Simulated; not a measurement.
# C2H8MgN at 2 levels of theory: results, times and hardware

C2H8MgN (SMILES C[CH2][Mg][NH3+]) has 12 atoms, and is taken here with a charge of +1 and with spin multiplicity 3, which need not be its ground state. A run at the PBE0/def2-TZVPD level (218 basis functions) needed 8.7 s, on 2 threads of an Arm Neoverse V1. Every run below took under ten seconds.

Neighbour distances include: Mg–N 2.16 Å, Mg–C 2.10 Å, C–C 1.53 Å, N–H 1.03 Å. Single point, run with an electronic-structure code. Settings: def2-TZVPD (218 functions); unrestricted. PBE0 took 8.7 s on 2 threads of an Arm Neoverse V1. Result: energy −335.31476 hartree.

Another geometry was used too. Neighbour distances include: Mg–N 2.29 Å, Mg–C 2.10 Å, C–C 1.51 Å, N–H 1.02 Å. Single point, computed with an electronic-structure code. Settings: def2-SVP (100 functions); unrestricted; no search from other starts. r²SCAN-D4 took 3.3 s on 2 threads of an Arm Neoverse V1. Result: energy −335.26880 hartree.

The PBE0/def2-TZVPD run was launched with `dft run input.yaml --threads 2 --pin off --max-ram 4350MiB --events-out events.jsonl --progress --plain --runs-dir runs`.

Each time is the wall time of a single run on a shared host, where other jobs can slow it. The program was a development build of December 2026, and later builds may differ in speed. Unless noted, its times include a search for a lower state from other starts. Results belong to these settings; their convergence is not shown here.
